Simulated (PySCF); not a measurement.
# C3H8OSi at 3 levels of theory: results, times and hardware

C3H8OSi (SMILES [SiH3]OC1CC1) has 13 atoms, and is taken here as neutral and with spin multiplicity 1. An NMR calculation at the PBE0/pcSseg-1 level (132 basis functions) needed 10 s in PySCF, on 1 thread of an Arm Neoverse V1.

Neighbour distances include: Si–O 1.62 Å, C–O 1.38 Å, C–C 1.50 Å, Si–H 1.45 to 1.47 Å. NMR calculations, computed with PySCF 2.14.0 (with in-house routines). Settings: density fitting. Hardware for each run: 1 thread of an Arm Neoverse V1.

| Method | Basis | Mean C shielding (ppm) | Mean H shielding (ppm) | HOMO–LUMO gap (eV) | Wall time | Notes |
| --- | --- | --- | --- | --- | --- | --- |
| revPBE | aug-cc-pVDZ (191 functions) | 171.1 | 29.26 | 5.50 | 25 s |  |
| PBE0 | pcSseg-1 (132 functions) | 164.8 | 29.23 | 8.12 | 10 s | also field gradients |
| mPW1PW91 | pcSseg-1 (132 functions) | 163.9 | 29.30 | 8.19 | 9.9 s | also field gradients |

No ratio to revPBE/aug-cc-pVDZ is drawn for PBE0/pcSseg-1 or mPW1PW91/pcSseg-1, since the runs differ in settings.

Each time is the wall time of a single run on a shared host, where other jobs can slow it. The results hold for the settings shown, and need not be converged.
